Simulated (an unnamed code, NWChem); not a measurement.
# Timings for BNH4Cl2: B3LYP and MP2

BNH4Cl2 has 8 atoms, and is taken here as neutral and with spin multiplicity 1. A run at the MP2/pcseg-1 level (84 basis functions) took 32 s in NWChem, on 1 thread of an AMD EPYC 7R43 (Zen 3).

Neighbour distances at the start include: B–Cl 1.76 Å, B–N 1.47 Å, Cl–H 1.33 Å, N–H 1.01 Å. No bond of normal length joins BNH3Cl and HCl, which come within 2.25 Å. Geometry optimisation, computed with the unnamed code. Settings: def2-SVP (84 functions), B3LYP-D4, on 2 threads of an AMD EPYC 7R43 (Zen 3). Result: energy −1002.19100 hartree, dipole 3.31 D.

Another geometry was used too. Neighbour distances include: B–Cl 1.77 Å, B–N 1.38 Å, Cl–H 1.28 Å, N–H 1.01 Å. No bond of normal length joins HCl and BNH3Cl, which come within 3.51 Å. Single point, run with NWChem 7.3.0. Settings: pcseg-1 (84 functions). MP2 (12 frozen orbitals) took 32 s on 1 thread of an AMD EPYC 7R43 (Zen 3). Result: energy −1000.99801 hartree, correlation energy −0.53082 hartree.

The MP2/pcseg-1 run was launched with `nwchem bcl2h4n.nw > bcl2h4n.out`.

Each time is the wall time of a single run on a host shared with other jobs, which makes it rough. The results hold for the settings shown, and need not be converged.
